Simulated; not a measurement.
What PBE and r²SCAN cost for H2SO4

The system is a crystal of composition H2SO4. A run at the r²SCAN level (14 atoms, 5×5×3 k mesh) finished in 24 s, on 1 thread of an Arm Neoverse V2. Every run below took under a minute.

Cell: 14 atoms, space group C2/c, edges of 4.670, 4.670 and 8.532 Å, angles of 108.8°, 108.8° and 59.6°, 10.65 Å³ per atom. Single points with forces, stress, populations and field gradients, run with an electronic-structure code. Settings: a 5×5×3 k mesh; no spin polarisation. Hardware for each run: 1 thread of an Arm Neoverse V2.

Method  Basis        Gap (eV)  Pressure (GPa)  Largest force (eV/Å)  Wall time  Notes
PBE     PAW, 420 eV  6.56      6.7             1.166                 11 s
r²SCAN  PAW, 500 eV  7.21      1.6             0.358                 24 s       also fields on a grid

No ratio is drawn from the two times, since the runs differ in settings.

The r²SCAN run was launched with:
    dft run input.yaml --threads 1 --pin off --max-ram 2560MiB --backend cpu --events-out ev --progress --plain --runs-dir out

Times are wall-clock times, each measured once on a host shared with other jobs, which makes it rough. The program was a development build of December 2026, and later builds may differ in speed. Gaps are read on the k mesh, which can miss the band edges. The results hold for the settings shown, and need not be converged.
